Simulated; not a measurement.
# CH4AlSi: results and run times by method

CH4AlSi has 7 atoms, and is taken here with a charge of +1 and with spin multiplicity 1. A run at the CCSD(T)/def2-TZVPP level (171 basis functions) finished in 13 s, on 2 threads of an Intel Xeon at 2.3 GHz.

Neighbour distances include: Al–Si 2.22 Å, Si–C 1.78 Å, Al–C 1.85 Å, Si–H 1.49 Å. No bond of normal length joins CH2AlSi and H2, which come within 2.13 Å. Single points, computed with an electronic-structure code. Settings: def2-TZVPP (171 functions). Hardware for each run: 2 threads of an Intel Xeon at 2.3 GHz.

| Method | Energy (hartree) | Correlation energy (hartree) | HOMO–LUMO gap (eV) | Wall time | Notes |
| --- | --- | --- | --- | --- | --- |
| PBE-D4 | −571.71977 | – | – | 1.4 s |  |
| r²SCAN-D4 | −571.97320 | – | – | 2.8 s |  |
| B3LYP-D4 | −572.10367 | – | – | 2.1 s |  |
| PBE0-D4 | −571.76550 | – | 4.01 | 2.0 s |  |
| ωB97M-V | −571.98409 | – | – | 5.5 s |  |
| CCSD(T) | −571.07601 | −0.40909 | – | 13 s | 11 frozen orbitals |

With matching settings and hardware, r²SCAN-D4 took about 2.1 times as long as PBE-D4, ωB97M-V about 4.1 times and CCSD(T) about 9.2 times.

The CCSD(T) run was launched with `dft run in.yaml --threads 2 --pin off --events-out ev --progress --plain --max-ram 4352MiB`.

Times are wall-clock times, each measured once on a shared host, where other jobs can slow it. The program was a development build of December 2026, and later builds may differ in speed. Unless noted, its times include a search for a lower state from other starts. The results hold for the settings shown, and need not be converged.
